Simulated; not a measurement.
# Timings for CH5ClGeOSi: PBE, CCSD(T) and more

CH5ClGeOSi (SMILES [SiH3][CH]1[O][GeH]1[Cl]) has 10 atoms, and is taken here as neutral and with spin multiplicity 1. A run at the CCSD(T)/def2-TZVPP level (264 basis functions) needed 3.6 min, on 4 threads of an AMD EPYC 7B13 (Zen 3). Every run below took under five minutes.

Neighbour distances include: Ge–Cl 2.13 Å, Ge–O 1.81 Å, Ge–C 1.89 Å, Si–C 1.87 Å. Single points, run with an electronic-structure code. Each one ran with 4 threads of an AMD EPYC 7B13 (Zen 3).

| Method | Basis | Energy (hartree) | Correlation energy (hartree) | HOMO–LUMO gap (eV) | Dipole (D) | Wall time | Notes |
| --- | --- | --- | --- | --- | --- | --- | --- |
| PBE-D4 | def2-TZVPP (264 functions) | −2942.32184 | – | 4.09 | 1.81 | 2.7 s | also forces |
| r²SCAN-D4 | def2-TZVPP (264 functions) | −2942.97671 | – | 4.53 | 1.90 | 5.5 s | also forces |
| B3LYP-D4 | def2-TZVPP (264 functions) | −2943.19605 | – | 5.70 | 2.03 | 6.5 s | also forces |
| PBE0-D4 | def2-TZVPP (264 functions) | −2942.44124 | – | 6.18 | – | 4.1 s |  |
| ωB97X-V | def2-TZVPP (264 functions) | −2942.75774 | – | 10.52 | – | 9.0 s |  |
| B2PLYP | def2-TZVPP (264 functions) | −2942.39403 | – | – | – | 7.0 s | 21 frozen orbitals |
| MP2 | def2-QZVPP (493 functions) | −2940.86076 | −1.29222 | – | – | 28 s | 21 frozen orbitals |
| CCSD(T) | def2-TZVPP (264 functions) | −2940.55234 | −1.05320 | – | – | 3.6 min | 21 frozen orbitals |

With matching settings and hardware, r²SCAN-D4/def2-TZVPP took about 2.1 times as long as PBE-D4/def2-TZVPP, and B3LYP-D4/def2-TZVPP about 2.5 times. No ratio to PBE-D4/def2-TZVPP is drawn for the other higher levels, since the runs differ in settings.

The CCSD(T)/def2-TZVPP run was launched with `dft run in.yaml --threads 4 --pin off --events-out ev --progress --plain --max-ram 10444MiB`.

Times are wall-clock times, each measured once on a shared host, where other jobs can slow it. The program was a development build of December 2026, and later builds may differ in speed. Unless noted, its times include a search for a lower state from other starts. The results hold for the settings shown, and need not be converged.
